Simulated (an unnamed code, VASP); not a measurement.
How long does r²SCAN take for Cd3Se3?

The system is a slab of composition Cd3Se3. A run at the r²SCAN level (6 atoms, 7×5×1 k mesh) needed 65 s in the unnamed code, on 2 threads of an Intel Xeon Platinum 8259CL (Cascade Lake).

Cell: 6 atoms, edges of 4.337, 6.134 and 20.337 Å, angles of 90°. Single point with forces and stress, run with the unnamed code. Settings: plane waves to 500 eV with PAW; a 7×5×1 k mesh; no spin polarisation. r²SCAN took 65 s on 2 threads of an Intel Xeon Platinum 8259CL (Cascade Lake). Result: gap 1.88 eV, largest force 0.006 eV/Å.

Another structure of this composition: 6 atoms, edges of 4.342, 4.342 and 23.676 Å, angles of 90°. Single point with forces, stress and fields on a grid, computed with VASP 6.6.1. Settings: plane waves to 400 eV with PAW (Cd, Se); a 4×4×1 k mesh; no spin polarisation; LDA. Result: no gap, largest force 0.661 eV/Å.

The forces show that the atoms are well away from equilibrium.

The r²SCAN run was launched with:
    dft run input.yaml --threads 2 --pin off --max-ram 4096MiB --backend cpu --events-out ev --progress --plain --runs-dir out

Times are wall-clock times, each measured once on a shared host, where other jobs can slow it. The times of the unnamed code are those of a development build of December 2026. Gaps lie between the cell's highest filled and lowest empty level on the k mesh. The results hold for the settings shown, and need not be converged.
